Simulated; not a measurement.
# What PBE and r²SCAN cost for Yb2InGe2

The system is a crystal of composition Yb2InGe2. A relaxation of the atoms at the r²SCAN level (10 atoms, 4×4×6 k mesh) took 5.0 min, on 2 threads of an Arm Neoverse V1, building on an earlier run. Every run below took under ten minutes.

Starting cell: 10 atoms, space group P4/mbm, edges of 7.077, 7.077 and 4.058 Å, angles of 90°, 20.32 Å³ per atom. Relaxation of the atoms, computed with an electronic-structure code. Further output: DOS, Bader charges, populations and fields on a grid. Settings: plane waves to 500 eV with PAW; a 4×4×6 k mesh; no spin polarisation; started from an earlier run. r²SCAN took 5.0 min on 2 threads of an Arm Neoverse V1. Result: no gap.

Starting cell: 10 atoms, space group P4/mbm, edges of 7.143, 7.143 and 4.269 Å, angles of 90°, 21.78 Å³ per atom. Relaxation of cell and atoms, run with an electronic-structure code. Further output: DOS, Bader charges, populations and fields on a grid. Settings: plane waves to 420 eV with PAW; a 4×4×6 k mesh; no spin polarisation; started from an earlier run. PBE took 6.0 min on 2 threads of an Arm Neoverse N1. Result: relaxed volume 23.31 Å³/atom, no gap.

The r²SCAN run was launched with `dft run input.yaml --threads 2 --pin off --max-ram 2560MiB --backend cpu --events-out ev --progress --plain --runs-dir out`.

Each time is the wall time of a single run on a shared host, where other jobs can slow it. The program was a development build of December 2026, and later builds may differ in speed. The results hold for the settings shown, and need not be converged.
